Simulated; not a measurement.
# What HF and B3LYP cost for C2H4NO

C2H4NO (SMILES CO[C-]=N) has 8 atoms, and is taken here with a charge of −1 and with spin multiplicity 1. A geometry optimisation at the B3LYP-D4/def2-SVP level (76 basis functions) needed 13 s, on 1 thread of an Intel Xeon Platinum 8488C (Sapphire Rapids). Every run below took under a minute.

Neighbour distances at the start: C–O 1.39 to 1.44 Å, C–N 1.33 Å, N–H 1.03 Å, C–H 1.10 Å. Geometry optimisations, run with an electronic-structure code. Settings: def2-SVP (76 functions).
- HF: 6.5 s on 1 thread of an Arm Neoverse V1; energy −207.11863 hartree
- B3LYP-D4: 13 s on 1 thread of an Intel Xeon Platinum 8488C (Sapphire Rapids); energy −208.37123 hartree
- PBE0-D4: 4.6 s on 1 thread of an AMD EPYC 9R45 (Zen 5); energy −208.12675 hartree

No ratio to HF is drawn for B3LYP-D4 or PBE0-D4, since the runs differ in hardware or settings.

The B3LYP-D4 run was launched with `dft run input.yaml --threads 1 --pin off --max-ram 2048MiB --backend cpu --events-out ev --progress --plain --runs-dir out`.

Each time is the wall time of a single run on a host shared with other jobs, which makes it rough. The program was a development build of December 2026, and later builds may differ in speed. Unless noted, its times include a search for a lower state from other starts. Results belong to these settings; their convergence is not shown here.
